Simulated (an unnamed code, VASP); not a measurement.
# The cost of calculations on Si3C

The system is a crystal of composition Si3C. A relaxation of cell and atoms at the r²SCAN level (8 atoms, 8×6×6 k mesh) took 9.9 min in the unnamed code, on 1 thread of an Intel Xeon at 2.5 GHz (Skylake/Cascade Lake).

Starting cell: 8 atoms, space group Pmc2_1, edges of 3.500, 5.799 and 6.062 Å, angles of 90°, 15.38 Å³ per atom. Relaxation of cell and atoms, run with the unnamed code. Settings: plane waves to 500 eV with PAW; an 8×6×6 k mesh; no spin polarisation. r²SCAN took 9.9 min on 1 thread of an Intel Xeon at 2.5 GHz (Skylake/Cascade Lake). Result: relaxed volume 14.63 Å³/atom, no gap.

Another cell: 8 atoms, space group Pmn2_1, edges of 3.320, 5.566 and 6.288 Å, angles of 90°, 14.52 Å³ per atom. Single point with forces and stress, run with VASP 6.6.1. Settings: plane waves to 520 eV with PAW (C, Si); a 12×8×8 k mesh; no spin polarisation; PBE. Result: no gap, pressure −0.1 GPa, largest force 0.008 eV/Å.

The r²SCAN run was launched with `dft run input.yaml --threads 1 --pin off --max-ram 2560MiB --backend cpu --events-out ev --progress --plain --runs-dir out`.

Each time is the wall time of a single run on a host shared with other jobs, which makes it rough. The unnamed code was a development build of December 2026, and later builds may differ in speed. Results belong to these settings; their convergence is not shown here.
